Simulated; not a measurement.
# What PBE and PBE0 cost for B2F4

B2F4 has 6 atoms, and is taken here with a charge of −1 and with spin multiplicity 2. A run at the PBE0-D4/def2-TZVPD level (234 basis functions) took 29 s, on 4 threads of an Arm Neoverse V1, building on an earlier run. Every run below took under a minute.

Neighbour distances: B–F 1.32 Å, B–B 1.72 Å. Single points, computed with an electronic-structure code. Settings: def2-TZVPD (234 functions); unrestricted; no search from other starts; started from an earlier run. Each run used 4 threads of an Arm Neoverse V1.

| Method | Energy (hartree) | Wall time |
| --- | --- | --- |
| PBE-D4 | −449.02707 | 20 s |
| r²SCAN-D4 | −449.27959 | 55 s |
| PBE0-D4 | −449.02906 | 29 s |

No ratio to PBE-D4 is drawn for r²SCAN-D4 or PBE0-D4, because of a start from an earlier run. The highest filled level lies above zero in at least one run, where the extra charge is then held only by the finite basis.

The PBE0-D4 run was launched with `dft run in.yaml --threads 4 --pin off --events-out ev --progress --plain --max-ram 3916MiB`.

Times are wall-clock times, each measured once on a shared host, where other jobs can slow it. The program was a development build of December 2026, and later builds may differ in speed. Results belong to these settings; their convergence is not shown here.
